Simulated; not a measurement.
# What PBE and CCSD(T) cost for C2H6BClOSi

C2H6BClOSi (SMILES BC(C=O)[SiH2]Cl) has 12 atoms, and is taken here as neutral and with spin multiplicity 1. A run at the CCSD(T)/def2-TZVPP level (292 basis functions) needed 6.5 min, on 4 threads of an Arm Neoverse V1. Every run below took under ten minutes.

Neighbour distances include: Si–Cl 2.05 Å, Si–C 1.90 Å, C–O 1.20 Å, C–C 1.50 Å. Single points, run with an electronic-structure code. Hardware for each run: 4 threads of an Arm Neoverse V1.

| Method | Basis | Energy (hartree) | Correlation energy (hartree) | HOMO–LUMO gap (eV) | Dipole (D) | Wall time | Notes |
| --- | --- | --- | --- | --- | --- | --- | --- |
| PBE-D4 | def2-TZVPP (292 functions) | −929.14412 | – | 3.09 | 2.43 | 3.9 s | also forces |
| r²SCAN-D4 | def2-TZVPP (292 functions) | −929.54833 | – | 3.70 | 2.56 | 8.5 s | also forces |
| B3LYP-D4 | def2-TZVPP (292 functions) | −929.76754 | – | 5.14 | 2.63 | 8.5 s | also forces |
| PBE0-D4 | def2-TZVPP (292 functions) | −929.22545 | – | 5.57 | – | 5.0 s |  |
| ωB97X-V | def2-TZVPP (292 functions) | −929.54047 | – | 10.17 | – | 13 s |  |
| B2PLYP | def2-TZVPP (292 functions) | −929.30734 | – | – | – | 9.5 s | 14 frozen orbitals |
| MP2 | def2-QZVPP (548 functions) | −928.40395 | −1.03851 | – | – | 48 s | 14 frozen orbitals |
| CCSD(T) | def2-TZVPP (292 functions) | −928.39873 | −1.06313 | – | – | 6.5 min | 14 frozen orbitals |

With matching settings and hardware, r²SCAN-D4/def2-TZVPP took about 2.2 times as long as PBE-D4/def2-TZVPP, and B3LYP-D4/def2-TZVPP about 2.2 times. No ratio to PBE-D4/def2-TZVPP is drawn for the other higher levels, since the runs differ in settings.

The CCSD(T)/def2-TZVPP run was launched with `dft run in.yaml --threads 4 --pin off --events-out ev --progress --plain --max-ram 10444MiB`.

Each time is the wall time of a single run on a shared host, where other jobs can slow it. The program was a development build of December 2026, and later builds may differ in speed. Unless noted, its times include a search for a lower state from other starts. Results belong to these settings; their convergence is not shown here.
